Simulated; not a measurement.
# How long does CCSD(T) take for CH2AlPSn?

CH2AlPSn has 6 atoms, and is taken here as neutral and with spin multiplicity 1. A run at the CCSD(T)/def2-SVP level (86 basis functions) needed 6.9 s, on 1 thread of an Arm Neoverse V2. Every run below took under a minute.

Neighbour distances include: Sn–P 2.55 Å, Al–Sn 2.63 Å, Al–P 2.76 Å, C–P 1.73 Å. Single points, computed with an electronic-structure code. Settings: core potential. Each run used 1 thread of an Arm Neoverse V2.

| Method | Basis | Energy (hartree) | Correlation energy (hartree) | HOMO–LUMO gap (eV) | Dipole (D) | Wall time | Notes |
| --- | --- | --- | --- | --- | --- | --- | --- |
| PBE0 | def2-TZVPD (197 functions) | −837.11860 | – | 3.46 | 1.11 | 11 s | also forces |
| MP2 | def2-TZVPP (193 functions) | −835.72570 | −0.69119 | – | – | 8.1 s | 15 frozen orbitals |
| CCSD(T) | def2-SVP (86 functions) | −835.23872 | −0.45785 | – | – | 6.9 s | 15 frozen orbitals |

No ratio to PBE0/def2-TZVPD is drawn for MP2/def2-TZVPP or CCSD(T)/def2-SVP, since the runs differ in settings.

The CCSD(T)/def2-SVP run was launched with `dft run input.yaml --threads 1 --pin off --max-ram 2610MiB --events-out events.jsonl --progress --plain --runs-dir runs`.

Times are wall-clock times, each measured once on a shared host, where other jobs can slow it. The times of the program are those of a development build of December 2026. Unless noted, its times include a search for a lower state from other starts. Results belong to these settings; their convergence is not shown here.
